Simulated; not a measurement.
Timings for Mg3Si: PBE and r²SCAN

The system is a crystal of composition Mg3Si. A relaxation of cell and atoms at the r²SCAN level (8 atoms, 6×6×8 k mesh) finished in 60 s, on 1 thread of a virtual AMD Turin (Zen 5). Every run below took under five minutes.

Starting cell: 8 atoms, space group P6_3/mmc, edges of 6.150, 6.150 and 4.936 Å, angles of 90°, 90° and 120°, 20.21 Å³ per atom. Relaxations of cell and atoms, run with an electronic-structure code. Settings: a 6×6×8 k mesh; no spin polarisation.

Method  Basis        Relaxed volume (Å³/atom)  Gap (eV)  Wall time  Hardware                                              Notes
PBE     PAW, 420 eV  19.43                     none      26 s       1 thread, Intel Xeon Platinum 8581C (Emerald Rapids)
r²SCAN  PAW, 500 eV  19.06                     none      60 s       1 thread, virtual AMD Turin (Zen 5)                   also fields on a grid

No ratio is drawn from the two times, since the runs differ in hardware and settings.

The r²SCAN run was launched with:
    dft run input.yaml --threads 1 --pin off --max-ram 3072MiB --backend cpu --events-out ev --progress --plain --runs-dir out

Times are wall-clock times, each measured once on a shared host, where other jobs can slow it. The program was a development build of December 2026, and later builds may differ in speed. The results hold for the settings shown, and need not be converged.
